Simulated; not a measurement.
# C2H2BO: results and run times by method

C2H2BO (SMILES B#C[CH]O) has 6 atoms, and is taken here as neutral and with spin multiplicity 2. A run at the CCSD(T)/def2-TZVPP level (152 basis functions) took 29 s, on 2 threads of an AMD EPYC 9B45 (Zen 5). Every run below took under a minute.

Neighbour distances include: C–O 1.34 Å, C–C 1.32 Å, B–C 1.35 Å, O–H 0.96 Å. Single points, computed with an electronic-structure code. Settings: def2-TZVPP (152 functions); unrestricted. Hardware for each run: 2 threads of an AMD EPYC 9B45 (Zen 5).
- PBE-D4: 1.5 s; energy −177.16515 hartree
- r²SCAN-D4: 1.7 s; energy −177.28194 hartree
- B3LYP-D4: 1.6 s; energy −177.38854 hartree
- PBE0-D4: 1.6 s; energy −177.16686 hartree
- ωB97M-V: 3.8 s; energy −177.30721 hartree
- CCSD(T) (4 frozen orbitals): 29 s; energy −177.00141 hartree, correlation energy −0.64964 hartree

No ratio to PBE-D4 is drawn for the higher levels, because of different settings or searches for a lower state. ⟨S²⟩ of the unrestricted determinant reaches 1.06, against 0.75 for a pure spin state.

The CCSD(T) run was launched with `dft run in.yaml --threads 2 --pin off --events-out ev --progress --plain --max-ram 4352MiB`.

Times are wall-clock times, each measured once on a shared host, where other jobs can slow it. The times of the program are those of a development build of December 2026. Unless noted, its times include a search for a lower state from other starts. Results belong to these settings; their convergence is not shown here.
